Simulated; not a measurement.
# C4H3ClN2S at 3 levels of theory: results, times and hardware

C4H3ClN2S (SMILES C=C(Cl)c1ncns1) has 11 atoms, and is taken here as neutral and with spin multiplicity 1. A run at the CCSD(T)/def2-SVP level (135 basis functions) needed 19 s, on 4 threads of an Arm Neoverse V2. Every run below took under a minute.

Neighbour distances include: C–Cl 1.75 Å, N–S 1.66 Å, C–S 1.74 Å, C–N 1.31 to 1.36 Å. Single points, computed with an electronic-structure code. Each run used 4 threads of an Arm Neoverse V2.

| Method | Basis | Energy (hartree) | Correlation energy (hartree) | Wall time | Notes |
| --- | --- | --- | --- | --- | --- |
| MP2 | def2-TZVPP (312 functions) | −1120.61156 | −1.38676 | 7.5 s | 16 frozen orbitals |
| CCSD(T) | def2-SVP (135 functions) | −1119.81915 | −1.19853 | 19 s | 16 frozen orbitals |

No ratio is drawn from the two times, since the runs differ in settings.

Another geometry was used too. Neighbour distances include: C–Cl 1.73 Å, N–S 1.62 Å, C–S 1.75 Å, C–N 1.30 to 1.34 Å. Single point, computed with an electronic-structure code. Settings: def2-SVP (135 functions); no search from other starts. r²SCAN-D4 took 1.8 s on 4 threads of an Arm Neoverse V2. Result: energy −1121.43106 hartree.

The CCSD(T)/def2-SVP run was launched with `dft run input.yaml --threads 4 --pin off --max-ram 7830MiB --events-out events.jsonl --progress --plain --runs-dir runs`.

Times are wall-clock times, each measured once on a shared host, where other jobs can slow it. The times of the program are those of a development build of December 2026. Unless noted, its times include a search for a lower state from other starts. The results hold for the settings shown, and need not be converged.
